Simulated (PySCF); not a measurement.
# C5H12O2Si at 2 levels of theory: results, times and hardware

C5H12O2Si (SMILES C=CO[SiH2]OC(C)C) has 20 atoms, and is taken here as neutral and with spin multiplicity 1. An NMR calculation at the PBE0/pcSseg-1 level (203 basis functions) took 67 s in PySCF, on 1 thread of an Arm Neoverse N1. Every run below took under five minutes.

Neighbour distances include: Si–O 1.64 to 1.68 Å, C–O 1.34 to 1.42 Å, C–C 1.34 to 1.52 Å, Si–H 1.48 to 1.49 Å. NMR calculations, run with PySCF 2.14.0 (with in-house routines). Settings: pcSseg-1 (203 functions); density fitting. Each run used 1 thread of an Arm Neoverse N1.
- PBE0 (continuum solvent, methanol): 67 s; mean C shielding 110.3 ppm, mean H shielding 28.16 ppm, HOMO–LUMO gap 7.63 eV
- ωB97X-D: 78 s; mean C shielding 110.1 ppm, mean H shielding 28.39 ppm, HOMO–LUMO gap 11.31 eV

No cost ratio is given, since the runs differ in settings.

Times are wall-clock times, each measured once on a shared host, where other jobs can slow it. The results hold for the settings shown, and need not be converged.
